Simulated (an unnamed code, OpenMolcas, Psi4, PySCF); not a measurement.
# What PBE and CCSD(T) cost for B2H4F2

B2H4F2 (SMILES [BH2-]1[F+][BH2-][F+]1) has 8 atoms, and is taken here as neutral and with spin multiplicity 1. A run at the CCSD(T)/cc-pVDZ level (76 basis functions) finished in 6.3 s in the unnamed code, on 1 thread of an AMD EPYC 9R45 (Zen 5).

Neighbour distances: B–F 1.54 Å, B–H 1.19 Å. Single points, computed with the unnamed code. Settings: cc-pVDZ (76 functions). Each run used 1 thread of an AMD EPYC 9R45 (Zen 5).

| Method | Energy (hartree) | Correlation energy (hartree) | HOMO–LUMO gap (eV) | Wall time | Notes |
| --- | --- | --- | --- | --- | --- |
| PBE | −251.55719 | – | 6.67 | 2.0 s |  |
| SVWN5 | −249.97267 | – | 6.41 | 1.3 s |  |
| r²SCAN | −251.72598 | – | 7.64 | 3.9 s |  |
| HF | −250.63418 | – | 17.27 | 0.80 s |  |
| B3LYP | −251.85835 | – | 8.92 | 2.3 s |  |
| PBE0 | −251.58063 | – | 9.38 | 2.1 s |  |
| ωB97M-V | −251.76234 | – | 13.73 | 16 s |  |
| PBE-QIDH | −251.49720 | – | – | 3.3 s | 4 frozen orbitals |
| MP2 | −251.20112 | −0.56694 | – | 1.1 s | 4 frozen orbitals |
| RPA@PBE | −251.50162 | −0.90333 | – | 3.6 s | 4 frozen orbitals |
| CCSD(T) | −251.24605 | −0.61187 | – | 6.3 s | 4 frozen orbitals |

At the same numerical settings on the same kind of machine, PBE-QIDH took about 1.6 times as long as PBE, MP2 about 0.52 times and RPA@PBE about 1.8 times. A ratio under one can come from fewer iterations or a quieter host. No ratio to PBE is drawn for CCSD(T), since the runs differ in settings. MP2 gives 93 % of the correlation energy of CCSD(T).

The geometry is the same as above. Single points, computed with Psi4 1.11. Settings: cc-pVDZ (76 functions).

| Method | Energy (hartree) | Correlation energy (hartree) | HOMO–LUMO gap (eV) | Hardware | Notes |
| --- | --- | --- | --- | --- | --- |
| PBE | −251.55719 | – | 6.67 | 1 thread, AMD EPYC 7R43 (Zen 3) |  |
| r²SCAN | −251.72599 | – | 7.64 | 1 thread, AMD EPYC 7R43 (Zen 3) | also forces |
| HF | −250.63418 | – | 17.27 | 1 thread, Intel Xeon 6975P-C (Granite Rapids) | also forces |
| PBE0 | −251.58062 | – | 9.38 | 1 thread, Intel Xeon 6975P-C (Granite Rapids) |  |
| DSD-PBEP86 | −251.39672 | – | – | 1 thread, Intel Xeon 6975P-C (Granite Rapids) | 4 frozen orbitals; density fitting for correlation |
| MP2 | −251.20112 | −0.56694 | – | 1 thread, Intel Xeon 6975P-C (Granite Rapids) | 4 frozen orbitals |
| MP3 | −251.22191 | −0.58773 | – | 1 thread, Intel Xeon 6975P-C (Granite Rapids) | 4 frozen orbitals |
| CCSD | −251.23423 | −0.60005 | – | 1 thread, Intel Xeon 6975P-C (Granite Rapids) | 4 frozen orbitals |

MP2 gives 94 % of the correlation energy of CCSD.

The geometry is the same as above. Single points, run with PySCF 2.14.0. Settings: cc-pVDZ (76 functions). Each one ran with 1 thread of an Arm Neoverse V2.

| Method | Energy (hartree) | Correlation energy (hartree) | HOMO–LUMO gap (eV) | Notes |
| --- | --- | --- | --- | --- |
| PBE | −251.55719 | – | 6.67 |  |
| r²SCAN | −251.72598 | – | 7.64 |  |
| PBE0 | −251.58062 | – | 9.38 |  |
| B2PLYP | −251.63715 | – | – | 4 frozen orbitals |
| CCSD(T) | −251.24605 | −0.61187 | – | 4 frozen orbitals |

The geometry is the same as above. Single points, run with OpenMolcas 26.06. Settings: cc-pVDZ (76 functions). Each run used 1 thread of an Intel Xeon 6975P-C (Granite Rapids).

| Method | Energy (hartree) | Correlation energy (hartree) | HOMO–LUMO gap (eV) | Notes |
| --- | --- | --- | --- | --- |
| PBE | −251.55719 | – | 6.67 | also forces |
| r²SCAN | −251.72599 | – | 7.64 | also forces |
| HF | −250.63418 | – | 17.27 | also forces |
| PBE0 | −251.58062 | – | 9.38 | also forces |
| B2PLYP | −251.63715 | – | – | 4 frozen orbitals |
| MP2 | −251.20112 | −0.56694 | – | 4 frozen orbitals |
| CCSD(T) | −251.24605 | −0.61187 | – | 4 frozen orbitals |

MP2 gives 93 % of the correlation energy of CCSD(T).

The CCSD(T) (unnamed code) run was launched with `dft run input.yaml --threads 1 --pin off --max-ram 3480MiB --events-out events.jsonl --progress --plain --runs-dir runs`.

Times are wall-clock times, each measured once on a host shared with other jobs, which makes it rough. The unnamed code was a development build of December 2026, and later builds may differ in speed. Unless noted, its times include a search for a lower state from other starts. The results hold for the settings shown, and need not be converged.
